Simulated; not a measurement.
# How long does CCSD(T) take for C8H4O?

C8H4O (SMILES C#CC#CC#CC(C)=O) has 13 atoms, and is taken here as neutral and with spin multiplicity 1. A run at the CCSD(T)/def2-SVP level (146 basis functions) needed 46 s, on 4 threads of an Arm Neoverse V1. Every run below took under a minute.

Neighbour distances: C–O 1.21 Å, C–C 1.22 to 1.51 Å, C–H 1.07 to 1.10 Å. Single points, computed with an electronic-structure code. Each one ran with 4 threads of an Arm Neoverse V1.
- MP2 (def2-TZVPP, 335 functions; 9 frozen orbitals): 12 s; energy −381.52734 hartree, correlation energy −1.44569 hartree
- CCSD(T) (def2-SVP, 146 functions; 9 frozen orbitals): 46 s; energy −380.93242 hartree, correlation energy −1.28128 hartree

No cost ratio is given, since the runs differ in settings.

Another geometry was used too. Neighbour distances: C–O 1.21 Å, C–C 1.21 to 1.51 Å, C–H 1.05 to 1.09 Å. Single point, computed with an electronic-structure code. Settings: def2-SVP (146 functions); no search from other starts. r²SCAN-D4 took 2.0 s on 4 threads of an Arm Neoverse V1. Result: energy −381.78256 hartree.

The CCSD(T)/def2-SVP run was launched with `dft run input.yaml --threads 4 --pin off --max-ram 7830MiB --events-out events.jsonl --progress --plain --runs-dir runs`.

Times are wall-clock times, each measured once on a host shared with other jobs, which makes it rough. The times of the program are those of a development build of December 2026. Unless noted, its times include a search for a lower state from other starts. The results hold for the settings shown, and need not be converged.
